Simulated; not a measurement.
# C6H7N at 2 levels of theory: results, times and hardware

C6H7N (SMILES Cc1ccccn1) has 14 atoms, and is taken here as neutral and with spin multiplicity 3, which need not be its ground state. A run at the B3LYP-D4/def2-TZVP level (259 basis functions) took 90 s, on 4 threads of an Intel Xeon at 2.5 GHz (Skylake/Cascade Lake). Every run below took under five minutes.

Neighbour distances: C–N 1.33 to 1.34 Å, C–C 1.39 to 1.50 Å, C–H 1.08 to 1.09 Å. Single point with forces, computed with an electronic-structure code. Settings: def2-TZVP (259 functions); unrestricted. B3LYP-D4 took 90 s on 4 threads of an Intel Xeon at 2.5 GHz (Skylake/Cascade Lake). Result: energy −287.57819 hartree, dipole 0.72 D.

Another geometry was used too. Neighbour distances: C–N 1.32 to 1.33 Å, C–C 1.38 to 1.50 Å, C–H 1.08 to 1.09 Å. Single point, run with an electronic-structure code. Settings: def2-SVP (133 functions); unrestricted; no search from other starts. r²SCAN-D4 took 3.9 s on 4 threads of an Arm Neoverse V1. Result: energy −287.07004 hartree.

The B3LYP-D4/def2-TZVP run was launched with `dft run input.yaml --threads 4 --pin off --max-ram 11264MiB --backend cpu --events-out ev --progress --plain --runs-dir out`.

Each time is the wall time of a single run on a shared host, where other jobs can slow it. The times of the program are those of a development build of December 2026. Unless noted, its times include a search for a lower state from other starts. The results hold for the settings shown, and need not be converged.
